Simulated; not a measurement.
# C2H7B5: results and run times by method

C2H7B5 has 14 atoms, and is taken here as neutral and with spin multiplicity 1. A run at the CCSD(T)/def2-SVP level (133 basis functions) needed 14 s, on 4 threads of an Arm Neoverse V2, building on an earlier run. Every run below took under a minute.

Neighbour distances include: C–C 1.47 Å, B–C 1.55 to 1.74 Å, B–B 1.67 to 1.82 Å, C–H 1.10 Å. Single points, computed with an electronic-structure code. Settings: no search from other starts; started from an earlier run. Hardware for each run: 4 threads of an Arm Neoverse V2.

| Method | Basis | Energy (hartree) | Correlation energy (hartree) | HOMO–LUMO gap (eV) | Dipole (D) | Wall time | Notes |
| --- | --- | --- | --- | --- | --- | --- | --- |
| PBE-D4 | def2-TZVP (259 functions) | −204.46346 | – | 5.72 | 3.27 | 3.6 s | also forces |
| revPBE-D4 | def2-TZVP (259 functions) | −204.75416 | – | 5.76 | – | 3.1 s |  |
| r²SCAN-D4 | def2-TZVP (259 functions) | −204.63962 | – | 6.21 | – | 6.0 s |  |
| HF | def2-TZVP (259 functions) | −203.27439 | – | 13.31 | – | 2.2 s |  |
| B3LYP-D4 | def2-TZVP (259 functions) | −204.79003 | – | 7.51 | – | 4.4 s |  |
| PBE0-D4 | def2-TZVP (259 functions) | −204.51208 | – | 7.89 | – | 4.9 s |  |
| MP2 | def2-TZVP (259 functions) | −204.13994 | −0.86554 | – | – | 4.3 s | 7 frozen orbitals |
| CCSD(T) | def2-SVP (133 functions) | −203.88674 | −0.81841 | – | – | 14 s | 7 frozen orbitals |

No ratio to PBE-D4/def2-TZVP is drawn for the higher levels, since the runs differ in settings.

The CCSD(T)/def2-SVP run was launched with `dft run in.yaml --threads 4 --pin off --events-out ev --progress --plain --max-ram 4787MiB`.

Each time is the wall time of a single run on a shared host, where other jobs can slow it. The times of the program are those of a development build of December 2026. The results hold for the settings shown, and need not be converged.
